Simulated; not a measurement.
# How long does CCSD(T) take for C10H9N?

C10H9N (SMILES Cc1ccc2ncccc2c1) has 20 atoms, and is taken here as neutral and with spin multiplicity 1. A run at the CCSD(T)/def2-TZVPP level (467 basis functions) finished in 36 s, on one NVIDIA H100 GPU and 4 threads of an AMD EPYC 7R13 (Zen 3).

Neighbour distances: C–N 1.31 to 1.35 Å, C–C 1.36 to 1.50 Å, C–H 1.08 to 1.09 Å. Single points, computed with an electronic-structure code. Hardware for each run: one NVIDIA H100 GPU and 4 threads of an AMD EPYC 7R13 (Zen 3).

| Method | Basis | Energy (hartree) | Correlation energy (hartree) | HOMO–LUMO gap (eV) | Dipole (D) | Wall time | Notes |
| --- | --- | --- | --- | --- | --- | --- | --- |
| BLYP-D4 | def2-TZVPP (467 functions) | −441.27365 | – | 3.49 | – | 4.9 s |  |
| revPBE-D4 | def2-TZVPP (467 functions) | −441.35668 | – | 3.52 | – | 6.0 s |  |
| B97M-V | def2-TZVPP (467 functions) | −441.42896 | – | 3.80 | – | 8.5 s |  |
| r²SCAN-D4 | def2-TZVPP (467 functions) | −441.15854 | – | 3.75 | 2.28 | 6.0 s | also forces |
| HSE06-D4 | def2-TZVPP (467 functions) | −440.87301 | – | 4.47 | – | 4.6 s |  |
| PBE0-D4 | def2-TZVPP (467 functions) | −440.89879 | – | 5.22 | – | 6.5 s |  |
| r²SCANh-D4 | def2-TZVPP (467 functions) | −441.13764 | – | 4.40 | – | 6.0 s |  |
| PBE-QIDH | def2-TZVPP (467 functions) | −440.80450 | – | – | – | 4.9 s | 11 frozen orbitals |
| MP2 | def2-QZVPP (897 functions) | −440.44257 | −1.88497 | – | – | 8.6 s | 11 frozen orbitals |
| RPA@PBE | def2-TZVPP (467 functions) | −441.22751 | −2.78335 | – | – | 4.3 s | 11 frozen orbitals |
| CCSD(T) | def2-TZVPP (467 functions) | −440.43867 | −1.89905 | – | – | 36 s | 11 frozen orbitals |

No ratio to BLYP-D4/def2-TZVPP is drawn for the higher levels, because of different settings or a GPU on a shared host.

The CCSD(T)/def2-TZVPP run was launched with `dft run in.yaml --threads 4 --pin off --events-out ev --progress --plain --max-ram 46080MiB --backend cuda --devices 0, --max-vram 37GiB`.

Each time is the wall time of a single run on a shared host, where other jobs can slow it. Other jobs may have used the GPU too. The program was a development build of December 2026, and later builds may differ in speed. Unless noted, its times include a search for a lower state from other starts. Results belong to these settings; their convergence is not shown here.
